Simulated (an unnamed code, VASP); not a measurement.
# CaTiBr6: results and run times by method

The system is a crystal of composition CaTiBr6. A relaxation of cell and atoms at the r²SCAN+rVV10 level (8 atoms, 4×4×4 k mesh) finished in 64 s in the unnamed code, on 4 threads of an Arm Neoverse V2.

Starting cell: 8 atoms, space group R-3m, edges of 7.753 Å, angles of 111.5°, 41.19 Å³ per atom. Relaxation of cell and atoms, computed with the unnamed code. Settings: plane waves to 500 eV with PAW; a 4×4×4 k mesh; no spin polarisation. r²SCAN+rVV10 took 64 s on 4 threads of an Arm Neoverse V2. Result: relaxed volume 38.44 Å³/atom, gap 1.68 eV.

Another cell: 8 atoms, space group P-1, edges of 7.153, 8.883 and 6.634 Å, angles of 115.6°, 102.3° and 115.4°, 37.43 Å³ per atom. Single point with forces and stress, computed with VASP 6.6.1. Settings: plane waves to 500 eV with PAW (Br, Ca_sv, Ti_sv); a 4×4×4 k mesh; no spin polarisation; PBEsol. Result: gap 1.34 eV, pressure 0.1 GPa, largest force 0.023 eV/Å.

A busy host probably lengthened the run of PBEsol.

The r²SCAN+rVV10 run was launched with `dft run input.yaml --threads 4 --pin off --max-ram 4608MiB --backend cpu --events-out ev --progress --plain --runs-dir out`.

Each time is the wall time of a single run on a shared host, where other jobs can slow it. The times of the unnamed code are those of a development build of December 2026. Gaps are read on the k mesh, which can miss the band edges. The results hold for the settings shown, and need not be converged.
